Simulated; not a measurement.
# What PBE and r²SCAN cost for NaHg3

The system is a crystal of composition NaHg3. A relaxation of cell and atoms at the r²SCAN level (8 atoms, 6×6×8 k mesh) finished in 6.5 min, on 1 thread of an Arm Neoverse V2. Every run below took under ten minutes.

Starting cell: 8 atoms, space group P6_3/mmc, edges of 6.595, 6.595 and 5.215 Å, angles of 90°, 90° and 120°, 24.55 Å³ per atom. Relaxations of cell and atoms, run with an electronic-structure code. Settings: a 6×6×8 k mesh; no spin polarisation. Each run used 1 thread of an Arm Neoverse V2.

| Method | Basis | Relaxed volume (Å³/atom) | Gap (eV) | Wall time |
| --- | --- | --- | --- | --- |
| PBE | PAW, 420 eV | 25.99 | none | 3.4 min |
| r²SCAN | PAW, 500 eV | 24.43 | none | 6.5 min |

No ratio is drawn from the two times, since the runs differ in settings.

The r²SCAN run was launched with `dft run input.yaml --threads 1 --pin off --max-ram 2560MiB --backend cpu --events-out ev --progress --plain --runs-dir out`.

Each time is the wall time of a single run on a shared host, where other jobs can slow it. The times of the program are those of a development build of December 2026. Results belong to these settings; their convergence is not shown here.
